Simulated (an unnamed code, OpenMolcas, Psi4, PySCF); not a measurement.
# How long does CCSD(T) take for C2H4O?

C2H4O has 7 atoms, and is taken here with a charge of −1 and with spin multiplicity 2. A run at the CCSD(T)/def2-SVPD level (95 basis functions) took 79 s in the unnamed code, on 1 thread of an Arm Neoverse V1.

Neighbour distances: C–O 1.42 Å, C–C 1.46 Å, C–H 1.09 Å. Single points, run with the unnamed code. Settings: def2-SVPD (95 functions); unrestricted. Hardware for each run: 1 thread of an Arm Neoverse V1.

| Method | Energy (hartree) | Correlation energy (hartree) | Wall time | Notes |
| --- | --- | --- | --- | --- |
| BLYP | −153.55540 | – | 24 s |  |
| PBE | −153.42978 | – | 18 s |  |
| r²SCAN | −153.51748 | – | 49 s |  |
| HF | −152.66146 | – | 8.4 s |  |
| B3LYP | −153.61253 | – | 30 s |  |
| PBE0 | −153.43353 | – | 20 s |  |
| ωB97M-V | −153.52878 | – | 2.2 min |  |
| PBE-QIDH | −153.36780 | – | 29 s | 3 frozen orbitals |
| MP2 | −153.15481 | −0.49335 | 6.9 s | 3 frozen orbitals |
| RPA@PBE | −153.42790 | −0.79540 | 35 s | 3 frozen orbitals |
| CCSD(T) | −153.19937 | −0.53791 | 79 s | 3 frozen orbitals |

No ratio to PBE is drawn for the higher levels, because of different settings or searches for a lower state. The highest filled level lies above zero in at least one run, where the extra charge is then held only by the finite basis. MP2 gives 92 % of the correlation energy of CCSD(T).

The geometry is the same as above. Single points, run with Psi4 1.11. Settings: def2-SVPD (95 functions); unrestricted.

| Method | Energy (hartree) | Correlation energy (hartree) | Hardware | Notes |
| --- | --- | --- | --- | --- |
| PBE | −153.42978 | – | 1 thread, Intel Xeon Platinum 8259CL (Cascade Lake) |  |
| r²SCAN | −153.51748 | – | 1 thread, Intel Xeon 6975P-C (Granite Rapids) |  |
| HF | −152.64345 | – | 1 thread, AMD EPYC 7R43 (Zen 3) | also forces |
| ωB97X-V | −153.54711 | – | 1 thread, Intel Xeon 6975P-C (Granite Rapids) |  |
| DSD-PBEP86 | −153.29416 | – | 1 thread, Intel Xeon 6975P-C (Granite Rapids) | 3 frozen orbitals; density fitting for correlation |
| MP2 | −153.13678 | −0.49333 | 1 thread, AMD EPYC 7R43 (Zen 3) | 3 frozen orbitals |
| MP3 | −153.15539 | −0.51194 | 1 thread, Intel Xeon 6975P-C (Granite Rapids) | 3 frozen orbitals |
| CCSD | −153.16259 | −0.51914 | 1 thread, Intel Xeon Platinum 8259CL (Cascade Lake) | 3 frozen orbitals |

No ratio to PBE is drawn for the higher levels, since the runs differ in hardware or settings. The highest filled level lies above zero in at least one run, where the extra charge is then held only by the finite basis. MP2 gives 95 % of the correlation energy of CCSD.

The geometry is the same as above. Single points, computed with PySCF 2.14.0. Settings: def2-SVPD (95 functions); unrestricted. Each one ran with 1 thread of an Arm Neoverse V2.

| Method | Energy (hartree) | Correlation energy (hartree) | Notes |
| --- | --- | --- | --- |
| PBE | −153.42978 | – |  |
| r²SCAN | −153.51747 | – |  |
| B3LYP | −153.61253 | – |  |
| B2PLYP | −153.44940 | – | 3 frozen orbitals |
| CCSD(T) | −153.19937 | −0.53791 | 3 frozen orbitals |

The highest filled level lies above zero in at least one run, where the extra charge is then held only by the finite basis.

The geometry is the same as above. Single points, computed with OpenMolcas 26.06.

| Method | Basis | Energy (hartree) | Hardware | Notes |
| --- | --- | --- | --- | --- |
| PBE | def2-SVPD (95 functions) | −153.42978 | 1 thread, Arm Neoverse V2 | unrestricted |
| r²SCAN | def2-SVPD (95 functions) | −153.51747 | 1 thread, Arm Neoverse V2 | unrestricted |
| HF | def2-SVPD (95 functions) | −152.66146 | 1 thread, Arm Neoverse V2 | unrestricted |
| PBE0 | def2-SVPD (95 functions) | −153.43353 | 1 thread, Arm Neoverse V2 | unrestricted |
| CCSD(T) | def2-SVP (62 functions) | −153.08697 | 1 thread, Arm Neoverse V1 | 3 frozen orbitals; restricted open-shell |

The highest filled level lies above zero in at least one run, where the extra charge is then held only by the finite basis.

The CCSD(T)/def2-SVPD (unnamed code) run was launched with `dft run in.yaml --threads 1 --pin off --max-ram 3480MiB --events-out events.jsonl --progress --plain --runs-dir runs`.

Each time is the wall time of a single run on a shared host, where other jobs can slow it. The unnamed code was a development build of December 2026, and later builds may differ in speed. Unless noted, its times include a search for a lower state from other starts. The results hold for the settings shown, and need not be converged.
